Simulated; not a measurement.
# B31SiN32: results and run times by method

The system is a supercell of composition B31SiN32 with a charge of −1 per cell. A run at the HSE06 level (64 atoms, 1×1×1 shifted k mesh) finished in 4.9 s, on one NVIDIA GB200 GPU and 8 threads of an Arm Neoverse V2.

Cell: 64 atoms, edges of 7.212 Å, angles of 90°, 5.86 Å³ per atom. Single point with forces, populations and analysis of states, run with an electronic-structure code. Settings: plane waves to 420 eV with PAW; a 1×1×1 shifted k mesh; no spin polarisation; symmetry off. HSE06 took 4.9 s on one NVIDIA GB200 GPU and 8 threads of an Arm Neoverse V2. Result: gap 4.23 eV, largest force 0.484 eV/Å.

Starting cell: 64 atoms, edges of 7.212 Å, angles of 90°, 5.86 Å³ per atom. Its atoms' positions may differ from those above. Relaxation of the atoms, computed with an electronic-structure code. Further output: populations. Settings: plane waves to 420 eV with PAW; a 1×1×1 shifted k mesh; no spin polarisation; symmetry off. PBEsol took 10 s on one NVIDIA GB200 GPU and 8 threads of an Arm Neoverse V2. Result: gap 3.01 eV.

The HSE06 run was launched with `dft run in.yaml --threads 8 --pin off --max-ram 118750MiB --runs-dir r --events-out ev --progress --plain --backend cuda --devices 0, --max-vram 170GiB`.

Each time is the wall time of a single run on a shared host, where other jobs can slow it. Other jobs may have used the GPU too. The program was a development build of December 2026, and later builds may differ in speed. Gaps lie between the cell's highest filled and lowest empty level on the k mesh. The 1×1×1 mesh is coarse, and a denser one would cost more. Results belong to these settings; their convergence is not shown here.
